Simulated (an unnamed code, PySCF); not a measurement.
# How long does CCSD(T) take for C2H4FNO?

C2H4FNO (SMILES O=CNCF) has 9 atoms, and is taken here as neutral and with spin multiplicity 1. A run at the CCSD(T)/def2-TZVPP level (211 basis functions) needed 1.9 min in the unnamed code, on 2 threads of an AMD EPYC 7B13 (Zen 3). Every run below took under five minutes.

Neighbour distances include: C–F 1.38 Å, C–O 1.20 Å, C–N 1.37 to 1.41 Å, N–H 1.01 Å. Single points, run with the unnamed code. Hardware for each run: 2 threads of an AMD EPYC 7B13 (Zen 3).

| Method | Basis | Energy (hartree) | Correlation energy (hartree) | HOMO–LUMO gap (eV) | Dipole (D) | Wall time | Notes |
| --- | --- | --- | --- | --- | --- | --- | --- |
| LDA | def2-TZVPP (211 functions) | −306.24416 | – | 5.05 | – | 1.2 s |  |
| revPBE-D4 | def2-TZVPP (211 functions) | −308.49921 | – | 5.20 | – | 1.9 s |  |
| B97M-V | def2-TZVPP (211 functions) | −308.50500 | – | 6.02 | – | 8.0 s |  |
| r²SCAN-D4 | def2-TZVPP (211 functions) | −308.42206 | – | 5.76 | 3.75 | 4.0 s | also forces |
| HSE06-D4 | def2-TZVPP (211 functions) | −308.23349 | – | 7.16 | – | 3.1 s |  |
| PBE0-D4 | def2-TZVPP (211 functions) | −308.24818 | – | 7.96 | – | 2.7 s |  |
| ωB97X-V | def2-TZVPP (211 functions) | −308.47480 | – | 12.82 | – | 7.0 s |  |
| B2PLYP | def2-TZVPP (211 functions) | −308.36295 | – | – | – | 5.5 s | 5 frozen orbitals |
| MP2 | def2-QZVPP (405 functions) | −308.05515 | −1.08878 | – | – | 20 s | 5 frozen orbitals |
| RPA@PBE | def2-TZVPP (211 functions) | −308.45930 | −1.56777 | – | – | 4.7 s | 5 frozen orbitals |
| CCSD(T) | def2-TZVPP (211 functions) | −308.01995 | −1.06746 | – | – | 1.9 min | 5 frozen orbitals |

On like hardware and at like settings, B2PLYP/def2-TZVPP took about 4.4 times as long as LDA/def2-TZVPP, RPA@PBE/def2-TZVPP about 3.7 times and CCSD(T)/def2-TZVPP about 91 times. No ratio to LDA/def2-TZVPP is drawn for r²SCAN-D4/def2-TZVPP or MP2/def2-QZVPP, since the runs differ in settings.

Neighbour distances include: C–F 1.38 Å, C–O 1.20 Å, C–N 1.37 to 1.41 Å, N–H 1.01 Å. Single points, computed with PySCF 2.14.0.

| Method | Basis | Energy (hartree) | Correlation energy (hartree) | HOMO–LUMO gap (eV) | Dipole (D) | Hardware | Notes |
| --- | --- | --- | --- | --- | --- | --- | --- |
| BLYP | cc-pVDZ (90 functions) | −308.37607 | – | 5.24 | 3.42 | 1 thread, Intel Xeon at 2.5 GHz (Skylake/Cascade Lake) | also forces |
| TPSS | 6-311+G** (134 functions) | −308.57511 | – | 5.41 | 3.82 | 1 thread, Intel Xeon at 2.5 GHz (Skylake/Cascade Lake) | also forces |
| B3LYP | def2-SVPD (138 functions) | −308.23900 | – | 7.35 | 3.88 | 1 thread, Intel Xeon at 2.5 GHz (Skylake/Cascade Lake) | also forces |
| MP2 | 6-311+G** (134 functions) | −307.77287 | −0.86238 | – | – | 1 thread, Intel Xeon at 2.5 GHz (Skylake/Cascade Lake) | 5 frozen orbitals; also forces |
| G₀W₀@BLYP | def2-TZVP (179 functions) | – | – | 11.60 | – | 1 thread, Arm Neoverse V2 |  |

The GW gap is that between quasiparticle levels.

The CCSD(T)/def2-TZVPP run was launched with `dft run in.yaml --threads 2 --pin off --events-out ev --progress --plain --max-ram 4352MiB`.

Times are wall-clock times, each measured once on a shared host, where other jobs can slow it. The unnamed code was a development build of December 2026, and later builds may differ in speed. Unless noted, its times include a search for a lower state from other starts. Results belong to these settings; their convergence is not shown here.
